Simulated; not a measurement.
# The cost of calculations on Cu4O

Cu4O has 5 atoms, and is taken here as neutral and with spin multiplicity 3, which need not be its ground state. A run at the CCSD(T)/def2-SVP level (138 basis functions) took 93 s, on 4 threads of an Arm Neoverse V2, building on an earlier run.

Neighbour distances: Cu–Cu 2.37 to 2.51 Å, Cu–O 1.90 to 1.91 Å. Single points, run with an electronic-structure code. Settings: unrestricted; no search from other starts. Each one ran with 4 threads of an Arm Neoverse V2.

| Method | Basis | Energy (hartree) | Correlation energy (hartree) | Wall time | Notes |
| --- | --- | --- | --- | --- | --- |
| BLYP-D4 | def2-TZVP (211 functions) | −6637.78754 | – | 9.5 s | started from an earlier run |
| PBE-D4 | def2-TZVP (211 functions) | −6636.34953 | – | 12 s | started from an earlier run |
| r²SCAN-D4 | def2-TZVP (211 functions) | −6637.29120 | – | 22 s | started from an earlier run |
| HF | 6-31G (117 functions) | −6629.35347 | – | 10 s |  |
| B3LYP-D4 | def2-TZVP (211 functions) | −6637.55950 | – | 15 s | started from an earlier run |
| PBE0-D4 | def2-TZVP (211 functions) | −6636.29149 | – | 18 s | started from an earlier run |
| MP2 | def2-TZVP (211 functions) | −6632.52417 | −1.96206 | 19 s | 37 frozen orbitals; started from an earlier run |
| CCSD(T) | def2-SVP (138 functions) | −6630.94172 | −1.38832 | 93 s | 37 frozen orbitals; started from an earlier run |

No ratio to PBE-D4/def2-TZVP is drawn for the higher levels, because of different settings or a start from an earlier run. ⟨S²⟩ of the unrestricted determinant reaches 2.57, against 2.00 for a pure spin state. The T1 diagnostic reaches 0.053, so coupled cluster is less dependable here than usual.

The CCSD(T)/def2-SVP run was launched with `dft run in.yaml --threads 4 --pin off --events-out ev --progress --plain --max-ram 4787MiB`.

Each time is the wall time of a single run on a shared host, where other jobs can slow it. The program was a development build of December 2026, and later builds may differ in speed. The results hold for the settings shown, and need not be converged.
